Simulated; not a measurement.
# The cost of calculations on CH3FSSiZn

CH3FSSiZn has 8 atoms, and is taken here with a charge of −1 and with spin multiplicity 2. A run at the ωB97/6-31G* level (104 basis functions) finished in 2.0 s, on 4 threads of an AMD EPYC 9R45 (Zen 5).

Neighbour distances include: Zn–S 2.58 Å, Zn–Si 2.30 Å, Zn–C 2.00 Å, Si–S 2.22 Å. The geometry need not be a minimum. Single point, computed with an electronic-structure code. Settings: 6-31G* (104 functions); unrestricted; no search from other starts. ωB97 took 2.0 s on 4 threads of an AMD EPYC 9R45 (Zen 5). Result: energy −2606.52944 hartree.

Another geometry was used too. Neighbour distances include: Zn–S 2.69 Å, Zn–Si 2.37 Å, Zn–C 2.05 Å, Si–S 2.19 Å. The geometry need not be a minimum. Single point, run with an electronic-structure code. Settings: aug-pcseg-2 (342 functions); unrestricted. PBE-D3(BJ)-ATM took 6.5 s on 4 threads of an AMD EPYC 9R45 (Zen 5). Result: energy −2606.20990 hartree.

The ωB97/6-31G* run was launched with `dft run in.yaml --threads 4 --pin off --events-out ev --progress --plain --max-ram 10444MiB`.

Times are wall-clock times, each measured once on a host shared with other jobs, which makes it rough. The times of the program are those of a development build of December 2026. Unless noted, its times include a search for a lower state from other starts. Results belong to these settings; their convergence is not shown here.
